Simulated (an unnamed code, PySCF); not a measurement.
# C5H6N2O: results and run times by method

C5H6N2O (SMILES COc1cncnc1) has 14 atoms, and is taken here as neutral and with spin multiplicity 1.

Neighbour distances: C–O 1.35 to 1.41 Å, C–N 1.32 Å, C–C 1.40 Å, C–H 1.08 to 1.09 Å. Single points, computed with the unnamed code. Each run used 4 threads of an Arm Neoverse V1.

| Method | Basis | Energy (hartree) | Wall time | Notes |
| --- | --- | --- | --- | --- |
| r²SCAN-D4 | def2-SVP (142 functions) | −378.35349 | 1.8 s | no search from other starts |
| HF | STO-3G (46 functions) | −371.79870 | 0.20 s |  |

Neighbour distances: C–O 1.35 to 1.41 Å, C–N 1.32 Å, C–C 1.40 Å, C–H 1.08 to 1.09 Å. TDDFT calculation with polarisability, computed with PySCF 2.14.0 (with in-house routines). Settings: def2-SVPD (211 functions); density fitting; PBE0 (6 singlets and 2 triplets). Result: lowest singlet excitation 4.24 eV, HOMO–LUMO gap 6.02 eV.

The r²SCAN-D4/def2-SVP run was launched with `dft run input.yaml --threads 4 --pin off --max-ram 7830MiB --events-out events.jsonl --progress --plain --runs-dir runs`.

Times are wall-clock times, each measured once on a host shared with other jobs, which makes it rough. The unnamed code was a development build of December 2026, and later builds may differ in speed. Unless noted, its times include a search for a lower state from other starts. The results hold for the settings shown, and need not be converged.
